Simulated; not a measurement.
# How long does MP2 take for Sr5S5?

Sr5S5 has 10 atoms, and is taken here as neutral and with spin multiplicity 1. A run at the MP2/def2-SVP level (205 basis functions) took 11 s, on 2 threads of an AMD EPYC 7R13 (Zen 3), building on an earlier run.

Neighbour distances: Sr–Sr 3.84 to 4.07 Å, Sr–S 2.59 to 3.22 Å. Single points, run with an electronic-structure code. Settings: no search from other starts; core potential; started from an earlier run.

| Method | Basis | Energy (hartree) | Correlation energy (hartree) | HOMO–LUMO gap (eV) | Dipole (D) | Wall time | Hardware | Notes |
| --- | --- | --- | --- | --- | --- | --- | --- | --- |
| PBE-D4 | def2-TZVP (350 functions) | −2144.42691 | – | 1.78 | 9.15 | 2.5 s | 1 × NVIDIA H100 + 2 threads, AMD EPYC 7R13 (Zen 3) | also forces |
| r²SCAN-D4 | def2-TZVP (350 functions) | −2145.22458 | – | 2.34 | – | 3.1 s | 1 × NVIDIA H100 + 2 threads, AMD EPYC 7R13 (Zen 3) |  |
| HSE06-D4 | def2-TZVP (350 functions) | −2144.51601 | – | 2.49 | – | 2.8 s | 1 × NVIDIA H100 + 2 threads, AMD EPYC 7R13 (Zen 3) |  |
| LC-ωPBE | def2-TZVP (350 functions) | −2144.78118 | – | 6.79 | – | 3.3 s | 1 × NVIDIA H100 + 2 threads, AMD EPYC 7R13 (Zen 3) |  |
| PBE0-D4 | def2-TZVP (350 functions) | −2144.55905 | – | 3.19 | – | 2.6 s | 1 × NVIDIA H100 + 2 threads, AMD EPYC 7R13 (Zen 3) |  |
| MP2 | def2-SVP (205 functions) | −2140.54891 | −1.06424 | – | – | 11 s | 2 threads, AMD EPYC 7R13 (Zen 3) | 25 frozen orbitals |

No ratio to PBE-D4/def2-TZVP is drawn for the higher levels, since the runs differ in hardware or settings.

The MP2/def2-SVP run was launched with `dft run in.yaml --threads 2 --pin off --events-out ev --progress --plain --max-ram 20480MiB --backend cpu`.

Each time is the wall time of a single run on a shared host, where other jobs can slow it. Other jobs may have used the GPU too. The program was a development build of December 2026, and later builds may differ in speed. Results belong to these settings; their convergence is not shown here.
